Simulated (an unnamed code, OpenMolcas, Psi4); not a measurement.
# How long does MP2 take for SiCl4?

SiCl4 has 5 atoms, and is taken here with a charge of +1 and with spin multiplicity 2. A run at the MP2/def2-QZVPP level (350 basis functions) needed 53 s in the unnamed code, on one NVIDIA H100 GPU and 1 thread of an AMD EPYC 7R13 (Zen 3).

Neighbour distances: Si–Cl 2.02 Å. Single points, run with the unnamed code. Settings: cc-pVDZ (90 functions); unrestricted. Each one ran with 1 thread of an Intel Xeon 6975P-C (Granite Rapids).

| Method | Energy (hartree) | Correlation energy (hartree) | Wall time | Notes |
| --- | --- | --- | --- | --- |
| BLYP | −2130.08255 | – | 23 s |  |
| PBE | −2129.20397 | – | 30 s |  |
| r²SCAN | −2129.95202 | – | 71 s |  |
| HF | −2126.71908 | – | 61 s |  |
| B3LYP | −2130.15412 | – | 42 s |  |
| HSE06 | −2129.32710 | – | 55 s |  |
| PBE0 | −2129.36231 | – | 51 s |  |
| B2PLYP | −2129.36927 | – | 3.1 min | 25 frozen orbitals |
| MP2 | −2127.31981 | −0.60073 | 77 s | 25 frozen orbitals |
| RPA@PBE0 | −2127.59549 | −0.92389 | 71 s | 25 frozen orbitals |
| CCSD(T) | −2127.39909 | −0.68001 | 2.2 min | 25 frozen orbitals |

No ratio to PBE is drawn for the higher levels, because of different settings or searches for a lower state. MP2 gives 88 % of the correlation energy of CCSD(T). The T1 diagnostic reaches 0.068, so coupled cluster is less dependable here than usual.

Neighbour distances: Si–Cl 2.02 Å. Single points, run with the unnamed code. Settings: unrestricted. Each one ran with one NVIDIA H100 GPU and 1 thread of an AMD EPYC 7R13 (Zen 3).

| Method | Basis | Energy (hartree) | Correlation energy (hartree) | Wall time | Notes |
| --- | --- | --- | --- | --- | --- |
| PBE | def2-TZVP (185 functions) | −2129.27508 | – | 21 s |  |
| r²SCAN | def2-TZVP (185 functions) | −2130.02088 | – | 32 s |  |
| PBE0 | def2-TZVP (185 functions) | −2129.42733 | – | 16 s |  |
| B2PLYP | def2-TZVP (185 functions) | −2129.50350 | – | 30 s | 25 frozen orbitals |
| MP2 | def2-QZVPP (350 functions) | −2127.76026 | −0.91301 | 53 s | 25 frozen orbitals |

No ratio to PBE/def2-TZVP is drawn for the higher levels, because of different settings or searches for a lower state.

Neighbour distances: Si–Cl 2.02 Å. Single points, run with Psi4 1.11. Settings: unrestricted.

| Method | Basis | Energy (hartree) | Correlation energy (hartree) | Hardware | Notes |
| --- | --- | --- | --- | --- | --- |
| HF | cc-pVDZ (90 functions) | −2126.70241 | – | 1 thread, AMD EPYC 7R43 (Zen 3) |  |
| B3LYP | 6-31G* (90 functions) | −2130.03547 | – | 1 thread, Intel Xeon 6975P-C (Granite Rapids) |  |
| DSD-PBEP86 | cc-pVDZ (90 functions) | −2128.42104 | – | 1 thread, Intel Xeon 6975P-C (Granite Rapids) | 25 frozen orbitals; density fitting for correlation |
| MP2 | cc-pVDZ (90 functions) | −2127.33581 | −0.63339 | 1 thread, AMD EPYC 7R43 (Zen 3) | 25 frozen orbitals |
| MP3 | cc-pVDZ (90 functions) | −2127.37951 | −0.67710 | 1 thread, Intel Xeon 6975P-C (Granite Rapids) | 25 frozen orbitals |
| CCSD | cc-pVDZ (90 functions) | −2127.37879 | −0.67637 | 1 thread, AMD EPYC 7R43 (Zen 3) | 25 frozen orbitals |

MP2/cc-pVDZ gives 94 % of the correlation energy of CCSD/cc-pVDZ.

The geometry is the same as just above. Single points, computed with OpenMolcas 26.06. Settings: cc-pVDZ (90 functions). Each run used 1 thread of an Arm Neoverse V2.

| Method | Energy (hartree) | Notes |
| --- | --- | --- |
| PBE | −2129.20396 | unrestricted |
| r²SCAN | −2129.95020 | unrestricted |
| HF | −2126.70241 | unrestricted |
| PBE0 | −2129.36231 | unrestricted |
| CCSD(T) | −2127.40070 | 25 frozen orbitals; restricted open-shell |

The MP2/def2-QZVPP run was launched with `dft run in.yaml --threads 1 --pin off --events-out ev --progress --plain --max-ram 16896MiB --backend cuda --devices 0, --max-vram 18GiB`.

Times are wall-clock times, each measured once on a shared host, where other jobs can slow it. Other jobs may have used the GPU too. The times of the unnamed code are those of a development build of December 2026. Unless noted, its times include a search for a lower state from other starts. Results belong to these settings; their convergence is not shown here.
